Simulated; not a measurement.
# How long does r²SCAN take for CH5ClFInSi?

CH5ClFInSi (SMILES C[SiH](Cl)[InH][F]) has 10 atoms, and is taken here as neutral and with spin multiplicity 1. A run at the r²SCAN-D4/def2-SVP level (115 basis functions) needed 2.5 s, on 2 threads of an Intel Xeon Platinum 8259CL (Cascade Lake). Every run below took under ten seconds.

Neighbour distances include: In–Si 2.60 Å, In–F 2.00 Å, Si–Cl 2.03 Å, Si–C 1.91 Å. Single points, run with an electronic-structure code. Each one ran with 2 threads of an Intel Xeon Platinum 8259CL (Cascade Lake).

| Method | Basis | Energy (hartree) | HOMO–LUMO gap (eV) | Wall time | Notes |
| --- | --- | --- | --- | --- | --- |
| r²SCAN-D4 | def2-SVP (115 functions) | −1080.46263 | 4.13 | 2.5 s | no search from other starts; core potential |
| HF | STO-3G (60 functions) | −6561.49579 | – | 1.0 s |  |

No ratio is drawn from the two times, since the runs differ in settings.

The r²SCAN-D4/def2-SVP run was launched with `dft run input.yaml --threads 2 --pin off --max-ram 4350MiB --events-out events.jsonl --progress --plain --runs-dir runs`.

Times are wall-clock times, each measured once on a shared host, where other jobs can slow it. The program was a development build of December 2026, and later builds may differ in speed. Unless noted, its times include a search for a lower state from other starts. The results hold for the settings shown, and need not be converged.
